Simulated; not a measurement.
# CH5AlF2Si: results and run times by method

CH5AlF2Si (SMILES [F][Al]([F])[CH2][SiH3]) has 10 atoms, and is taken here as neutral and with spin multiplicity 1. A run at the CCSD(T)/def2-SVP level (103 basis functions) needed 7.2 s, on 2 threads of an Arm Neoverse V1.

Neighbour distances include: Al–F 1.67 Å, Si–C 1.89 Å, Al–C 1.93 Å, Si–H 1.51 Å. Single points, computed with an electronic-structure code. Each one ran with 2 threads of an Arm Neoverse V1.

| Method | Basis | Energy (hartree) | Correlation energy (hartree) | HOMO–LUMO gap (eV) | Dipole (D) | Wall time | Notes |
| --- | --- | --- | --- | --- | --- | --- | --- |
| PBE0 | def2-TZVPD (248 functions) | −772.53225 | – | 7.91 | 2.45 | 9.6 s | also forces |
| MP2 | def2-TZVPP (247 functions) | −771.68513 | −0.88132 | – | – | 5.1 s | 13 frozen orbitals |
| CCSD(T) | def2-SVP (103 functions) | −771.04719 | −0.73352 | – | – | 7.2 s | 13 frozen orbitals |

No ratio to PBE0/def2-TZVPD is drawn for MP2/def2-TZVPP or CCSD(T)/def2-SVP, since the runs differ in settings.

Another geometry was used too. Neighbour distances include: Al–F 1.65 Å, Si–C 1.91 Å, Al–C 1.97 Å, Si–H 1.46 to 1.47 Å. Single point, computed with an electronic-structure code. Settings: def2-SVP (103 functions); no search from other starts. r²SCAN-D4 took 1.8 s on 2 threads of an Arm Neoverse V1. Result: energy −772.36179 hartree.

The CCSD(T)/def2-SVP run was launched with `dft run input.yaml --threads 2 --pin off --max-ram 4350MiB --events-out events.jsonl --progress --plain --runs-dir runs`.

Times are wall-clock times, each measured once on a host shared with other jobs, which makes it rough. The times of the program are those of a development build of December 2026. Unless noted, its times include a search for a lower state from other starts. The results hold for the settings shown, and need not be converged.
